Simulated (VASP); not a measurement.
# How long does r²SCAN take for Ni3Se4?

The system is a crystal of composition Ni3Se4. A run at the r²SCAN level (14 atoms, 6×6×2 k mesh) needed 2.9 h in VASP, with 1 MPI rank on an Intel Xeon.

Cell: 14 atoms, space group C2/m, edges of 6.337, 6.337 and 12.381 Å, angles of 119.2°, 119.2° and 33.3°, 16.79 Å³ per atom. Single points with forces, stress and populations, computed with VASP 6.6.1. Settings: a 6×6×2 k mesh; spin-polarised. Hardware for each run: 1 MPI rank on an Intel Xeon.

| Method | Basis | Gap (eV) | Pressure (GPa) | Largest force (eV/Å) | Wall time |
| --- | --- | --- | --- | --- | --- |
| PBE | PAW (Ni, Se), 600 eV | none | 1.1 | 0.879 | 50 min |
| r²SCAN | PAW (Ni, Se), 660 eV | none | −1.2 | 0.939 | 2.9 h |

No cost ratio is given, since the runs differ in settings. The forces show that the atoms are well away from equilibrium. The time of r²SCAN includes a first step with PBE, which took 55 min.

Each step of the r²SCAN run was launched with `mpirun -np 1 vasp_std > vasp.out`.

Each time is the wall time of a single run on a host shared with other jobs, which makes it rough. Some runs may not have reached the lowest state. The results hold for the settings shown, and need not be converged.
